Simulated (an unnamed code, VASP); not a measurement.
Ti3Al9: results and run times by method

The system is a slab of composition Ti3Al9. A relaxation of the atoms at the r²SCAN level (12 atoms, 9×9×1 k mesh) needed 6.0 min in the unnamed code, on 1 thread of an AMD EPYC 7R43 (Zen 3).

Starting cell: 12 atoms, edges of 3.845, 3.845 and 25.779 Å, angles of 90°. Relaxation of the atoms, run with VASP 6.6.1. Settings: plane waves to 520 eV with PAW (Al, Ti_sv); a 9×9×1 k mesh; no spin polarisation; PBE. Result: no gap.

Another structure of this composition, at the start: 12 atoms, edges of 3.824, 3.824 and 25.705 Å, angles of 90°. Relaxation of the atoms, computed with the unnamed code. Further output: fields on a grid. Settings: plane waves to 500 eV with PAW; a 9×9×1 k mesh; no spin polarisation. r²SCAN took 6.0 min on 1 thread of an AMD EPYC 7R43 (Zen 3). Result: no gap.

The r²SCAN run was launched with:
    dft run input.yaml --threads 1 --pin off --max-ram 2560MiB --backend cpu --events-out ev --progress --plain --runs-dir out

Times are wall-clock times, each measured once on a shared host, where other jobs can slow it. The times of the unnamed code are those of a development build of December 2026. The results hold for the settings shown, and need not be converged.
